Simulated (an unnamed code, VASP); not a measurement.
# LiHS at 6 levels of theory: results, times and hardware

The system is a crystal of composition LiHS. A run at the G₀W₀@r²SCAN level (6 atoms, 4×4×4 k mesh) took 23 min in VASP, with 1 MPI rank on an Intel Xeon Platinum 8259CL (Cascade Lake).

Cell: 6 atoms, space group Ama2, edges of 6.109, 3.929 and 3.929 Å, angles of 90.7°, 90° and 90°, 15.72 Å³ per atom. Single points, computed with VASP 6.6.1. Settings: no spin polarisation.

| Method | Basis | k mesh | Gap (eV) | Pressure (GPa) | Largest force (eV/Å) | Wall time | Hardware | Notes |
| --- | --- | --- | --- | --- | --- | --- | --- | --- |
| r²SCAN | PAW (H, Li_sv, S), 830 eV | 2×4×4 | 3.97 | −0.1 | 0.054 | 2.7 min | 1 MPI rank, AMD EPYC 7R13 (Zen 3) | also forces, stress and fields on a grid |
| HF | PAW (H, Li_sv, S), 650 eV | 2×4×4 | 11.41 | 0.8 | 0.824 | 12 min | 1 MPI rank, Intel Xeon Platinum 8488C (Sapphire Rapids) | also forces and stress |
| HSE06 | PAW (H, Li_sv, S), 650 eV | 2×4×4 | 4.69 | −0.2 | 0.134 | 12 min | 1 MPI rank, Intel Xeon Platinum 8375C (Ice Lake) | also forces and stress |
| G₀W₀@r²SCAN | PAW (H_GW, Li_GW, S_GW), 500 eV | 4×4×4 | 5.93 | – | – | 23 min | 1 MPI rank, Intel Xeon Platinum 8259CL (Cascade Lake) | 133 bands; screening to 60 eV; PRECFOCK = Fast |

No ratio to r²SCAN is drawn for HSE06 or G₀W₀@r²SCAN, since the runs differ in hardware and settings. The 5.93 eV of G₀W₀@r²SCAN is a quasiparticle gap; its starting point has 3.95 eV. The times of r²SCAN, HF and HSE06 include a first step with PBE, which took 30 s, 18 s and 25 s. Of the 23 min for G₀W₀@r²SCAN, the GW step itself took 9.8 min.

The cell is the same as above. Single points with forces, stress and bands on a path, computed with the unnamed code. Settings: no spin polarisation.

| Method | Basis | k mesh | Gap (eV) | Pressure (GPa) | Largest force (eV/Å) | Hardware | Notes |
| --- | --- | --- | --- | --- | --- | --- | --- |
| PBE | PAW, 420 eV | 4×6×6 | 3.47 | 0.8 | 0.258 | 2 threads, AMD EPYC 7R13 (Zen 3) |  |
| r²SCAN | PAW, 500 eV | 4×6×6 | 3.94 | 0.0 | 0.004 | 2 threads, AMD EPYC 7R13 (Zen 3) |  |
| HF | PAW, 420 eV | 2×4×4 | 11.33 | 1.6 | 0.657 | 1 × NVIDIA H100 + 2 threads, AMD EPYC 7R13 (Zen 3) | also fields on a grid |
| HSE06 | PAW, 420 eV | 2×4×4 | 4.66 | 0.1 | 0.036 | 1 × NVIDIA H100 + 2 threads, AMD EPYC 7R13 (Zen 3) |  |

No ratio to PBE is drawn for r²SCAN or HSE06, since the runs differ in hardware or settings.

Starting cell: 6 atoms, space group Ama2, edges of 6.169, 3.946 and 3.946 Å, angles of 90.9°, 90° and 90°, 16.01 Å³ per atom. Relaxations of cell and atoms, run with the unnamed code. Settings: a 4×6×6 k mesh; no spin polarisation. Each one ran with 2 threads of an AMD EPYC 7R13 (Zen 3).

| Method | Basis | Relaxed volume (Å³/atom) | Gap (eV) | Notes |
| --- | --- | --- | --- | --- |
| PBEsol | PAW, 420 eV | 15.22 | 3.23 |  |
| r²SCAN | PAW, 500 eV | 15.72 | 3.94 | also fields on a grid |

Each step of the G₀W₀@r²SCAN run was launched with `mpirun -np 1 vasp_std > vasp.out`.

Times are wall-clock times, each measured once on a shared host, where other jobs can slow it. The unnamed code was a development build of December 2026. Gaps are read on the k mesh, which can miss the band edges. The results hold for the settings shown, and need not be converged.
